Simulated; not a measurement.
How long does B3LYP take for WH5O4Cl?

WH5O4Cl has 11 atoms, and is taken here as neutral and with spin multiplicity 1. A geometry optimisation at the B3LYP-D4/def2-SVP level (131 basis functions) took 44 s, on 4 threads of an Intel Xeon 6975P-C (Granite Rapids). Every run below took under a minute.

Neighbour distances at the start: W–Cl 2.39 Å, W–O 1.94 Å, W–H 1.72 Å, O–H 1.01 Å. Geometry optimisation, computed with an electronic-structure code. Settings: def2-SVP (131 functions); core potential. B3LYP-D4 took 44 s on 4 threads of an Intel Xeon 6975P-C (Granite Rapids). Result: energy −831.02864 hartree, dipole 1.73 D.

Neighbour distances at the start: W–Cl 2.39 Å, W–O 1.94 Å, W–H 1.72 Å, O–H 1.01 Å. Geometry optimisation, run with an electronic-structure code. Settings: def2-SVP (131 functions); core potential. LDA took 33 s on 4 threads of an Arm Neoverse V2. Result: energy −827.25257 hartree, dipole 1.63 D.

The B3LYP-D4 run was launched with:
    dft run input.yaml --threads 4 --pin off --max-ram 5120MiB --backend cpu --events-out ev --progress --plain --runs-dir out

Each time is the wall time of a single run on a shared host, where other jobs can slow it. The times of the program are those of a development build of December 2026. Unless noted, its times include a search for a lower state from other starts. The results hold for the settings shown, and need not be converged.
